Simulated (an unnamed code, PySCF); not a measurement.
# What CCSD(T) cost for C5H8O2

C5H8O2 (SMILES COC(=O)C1CC1) has 15 atoms, and is taken here as neutral and with spin multiplicity 1. A run at the CCSD(T)/def2-TZVPP level (329 basis functions) finished in 9.5 s in the unnamed code, on one NVIDIA H100 GPU and 2 threads of an AMD EPYC 7R13 (Zen 3).

Neighbour distances: C–O 1.20 to 1.42 Å, C–C 1.48 to 1.51 Å, C–H 1.08 to 1.09 Å. Single points, computed with the unnamed code. Each one ran with one NVIDIA H100 GPU and 2 threads of an AMD EPYC 7R13 (Zen 3).

| Method | Basis | Energy (hartree) | Correlation energy (hartree) | HOMO–LUMO gap (eV) | Dipole (D) | Wall time | Notes |
| --- | --- | --- | --- | --- | --- | --- | --- |
| BLYP-D4 | def2-TZVPP (329 functions) | −345.81723 | – | 5.40 | – | 3.3 s |  |
| revPBE-D4 | def2-TZVPP (329 functions) | −345.84728 | – | 5.41 | – | 3.0 s |  |
| B97M-V | def2-TZVPP (329 functions) | −345.87858 | – | 6.22 | – | 3.0 s |  |
| r²SCAN-D4 | def2-TZVPP (329 functions) | −345.72762 | – | 5.96 | 2.26 | 4.0 s | also forces |
| HSE06-D4 | def2-TZVPP (329 functions) | −345.50953 | – | 7.35 | – | 2.5 s |  |
| PBE0-D4 | def2-TZVPP (329 functions) | −345.52862 | – | 8.14 | – | 2.5 s |  |
| r²SCAN0-D4 | def2-TZVPP (329 functions) | −345.68494 | – | 8.52 | – | 2.6 s |  |
| B2PLYP | def2-TZVPP (329 functions) | −345.63720 | – | – | – | 3.0 s | 7 frozen orbitals |
| MP2 | def2-QZVPP (639 functions) | −345.23791 | −1.37915 | – | – | 4.0 s | 7 frozen orbitals |
| RPA@PBE | def2-TZVPP (329 functions) | −345.81934 | −2.05226 | – | – | 3.2 s | 7 frozen orbitals |
| CCSD(T) | def2-TZVPP (329 functions) | −345.22636 | −1.38309 | – | – | 9.5 s | 7 frozen orbitals |

No ratio to BLYP-D4/def2-TZVPP is drawn for the higher levels, because of different settings or a GPU on a shared host.

Another geometry was used too. Neighbour distances: C–O 1.21 to 1.42 Å, C–C 1.48 to 1.51 Å, C–H 1.08 to 1.09 Å. Single points, computed with PySCF 2.14.0. Settings: 6-31G* (114 functions). Hardware for each run: 1 thread of an Intel Xeon at 2.7 GHz.

| Method | Energy (hartree) | HOMO–LUMO gap (eV) | Dipole (D) | Notes |
| --- | --- | --- | --- | --- |
| PBE | −345.34763 | 5.35 | 2.04 |  |
| r²SCAN | −345.57259 | 5.93 | 2.15 |  |
| B3LYP | −345.76712 | 7.60 | 2.11 |  |
| B2PLYP | −345.39774 | – | – | 7 frozen orbitals |

The CCSD(T)/def2-TZVPP run was launched with `dft run in.yaml --threads 2 --pin off --events-out ev --progress --plain --max-ram 22528MiB --backend cuda --devices 0, --max-vram 18GiB`.

Each time is the wall time of a single run on a host shared with other jobs, which makes it rough. Other jobs may have used the GPU too. The times of the unnamed code are those of a development build of December 2026. Unless noted, its times include a search for a lower state from other starts. The results hold for the settings shown, and need not be converged.
